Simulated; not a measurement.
# The cost of calculations on C3H6N2SSi

C3H6N2SSi (SMILES [SiH3]Sc1ncc[nH]1) has 13 atoms, and is taken here as neutral and with spin multiplicity 1. A run at the CCSD(T)/def2-SVP level (136 basis functions) needed 19 s, on 4 threads of an Arm Neoverse V2. Every run below took under a minute.

Neighbour distances include: Si–S 2.19 Å, C–S 1.76 Å, C–N 1.33 to 1.39 Å, C–C 1.38 Å. Single points, run with an electronic-structure code. Hardware for each run: 4 threads of an Arm Neoverse V2.

| Method | Basis | Energy (hartree) | Correlation energy (hartree) | Wall time | Notes |
| --- | --- | --- | --- | --- | --- |
| MP2 | def2-TZVPP (323 functions) | −913.75042 | −1.17986 | 8.4 s | 15 frozen orbitals |
| CCSD(T) | def2-SVP (136 functions) | −913.11803 | −1.04122 | 19 s | 15 frozen orbitals |

No ratio is drawn from the two times, since the runs differ in settings.

Another geometry was used too. Neighbour distances include: Si–S 2.20 Å, C–S 1.71 Å, C–N 1.31 to 1.38 Å, C–C 1.36 Å. Single point, run with an electronic-structure code. Settings: def2-SVP (136 functions); no search from other starts. r²SCAN-D4 took 2.2 s on 4 threads of an Arm Neoverse V2. Result: energy −914.56279 hartree.

The CCSD(T)/def2-SVP run was launched with `dft run input.yaml --threads 4 --pin off --max-ram 7830MiB --events-out events.jsonl --progress --plain --runs-dir runs`.

Times are wall-clock times, each measured once on a host shared with other jobs, which makes it rough. The times of the program are those of a development build of December 2026. Unless noted, its times include a search for a lower state from other starts. The results hold for the settings shown, and need not be converged.
